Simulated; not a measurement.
# AlSiH3SeF at 2 levels of theory: results, times and hardware

AlSiH3SeF has 7 atoms, and is taken here as neutral and with spin multiplicity 2. A run at the r²SCAN-D4/def2-SVP level (97 basis functions) took 2.7 s, on 2 threads of an Arm Neoverse V2. Every run below took under ten seconds.

Neighbour distances include: Si–Se 2.31 Å, Al–Se 2.37 Å, Al–Si 2.58 Å, Si–F 1.62 Å. Single points, computed with an electronic-structure code. Settings: unrestricted. Hardware for each run: 2 threads of an Arm Neoverse V2.

| Method | Basis | Energy (hartree) | Wall time | Notes |
| --- | --- | --- | --- | --- |
| r²SCAN-D4 | def2-SVP (97 functions) | −3034.53650 | 2.7 s | no search from other starts |
| HF | STO-3G (44 functions) | −2997.98169 | 0.46 s |  |

No ratio is drawn from the two times, since the runs differ in settings.

The r²SCAN-D4/def2-SVP run was launched with `dft run input.yaml --threads 2 --pin off --max-ram 4350MiB --events-out events.jsonl --progress --plain --runs-dir runs`.

Each time is the wall time of a single run on a host shared with other jobs, which makes it rough. The program was a development build of December 2026, and later builds may differ in speed. Unless noted, its times include a search for a lower state from other starts. The results hold for the settings shown, and need not be converged.
